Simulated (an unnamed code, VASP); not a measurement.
# TiW9 at 2 levels of theory: results, times and hardware

The system is a slab of composition TiW9. A relaxation of the atoms at the r²SCAN level (10 atoms, 12×8×1 k mesh) needed 3.6 min in the unnamed code, on 4 threads of an Intel Xeon 6975P-C (Granite Rapids).

Starting cell: 10 atoms, edges of 3.169, 4.482 and 20.963 Å, angles of 90°. Relaxation of the atoms, run with the unnamed code. Further output: fields on a grid. Settings: plane waves to 500 eV with PAW (an earlier set); a 12×8×1 k mesh; no spin polarisation. r²SCAN took 3.6 min on 4 threads of an Intel Xeon 6975P-C (Granite Rapids). Result: no gap.

Another structure of this composition: 10 atoms, edges of 3.184, 4.502 and 21.005 Å, angles of 90°. Single point with forces and stress, computed with VASP 6.6.1. Settings: plane waves to 400 eV with PAW (Ti_sv, W_sv); a 12×8×1 k mesh; no spin polarisation; PBE. Result: no gap, largest force 0.030 eV/Å.

The r²SCAN run was launched with `dft run input.yaml --threads 4 --pin off --max-ram 10240MiB --backend cpu --events-out ev --progress --plain --runs-dir out`.

Each time is the wall time of a single run on a host shared with other jobs, which makes it rough. The times of the unnamed code are those of a development build of December 2026. The results hold for the settings shown, and need not be converged.
